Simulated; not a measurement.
C8Ir2O8 at 5 levels of theory: results, times and hardware

C8Ir2O8 has 18 atoms, and is taken here as neutral and with spin multiplicity 1. A run at the CCSD(T)/def2-SVP level (288 basis functions) took 32 s, on one NVIDIA H100 GPU and 2 threads of an AMD EPYC 7R13 (Zen 3), building on an earlier run.

Neighbour distances: Ir–Ir 2.83 Å, Ir–C 1.93 to 2.13 Å, C–O 1.16 to 1.18 Å. Single points, computed with an electronic-structure code. Settings: no search from other starts; core potential; started from an earlier run. Hardware for each run: one NVIDIA H100 GPU and 2 threads of an AMD EPYC 7R13 (Zen 3).

Method     Basis                      Energy (hartree)  Correlation energy (hartree)  HOMO–LUMO gap (eV)  Wall time  Notes
PBE-D4     def2-SVP (288 functions)   −1114.10690       –                             2.79                3.6 s
r²SCAN-D4  def2-TZVP (576 functions)  −1115.67551       –                             3.09                4.6 s      density fitting
PBE0-D4    def2-SVP (288 functions)   −1113.89029       –                             4.72                2.7 s
MP2        def2-TZVP (576 functions)  −1113.48086       −4.20218                      –                   4.4 s      16 frozen orbitals
CCSD(T)    def2-SVP (288 functions)   −1111.58774       −3.45546                      –                   32 s       16 frozen orbitals

No ratio to PBE-D4/def2-SVP is drawn for the higher levels, because of different settings or a start from an earlier run.

The CCSD(T)/def2-SVP run was launched with:
    dft run in.yaml --threads 2 --pin off --events-out ev --progress --plain --max-ram 22528MiB --backend cuda --devices 0, --max-vram 18GiB

Times are wall-clock times, each measured once on a host shared with other jobs, which makes it rough. Other jobs may have used the GPU too. The program was a development build of December 2026, and later builds may differ in speed. Results belong to these settings; their convergence is not shown here.
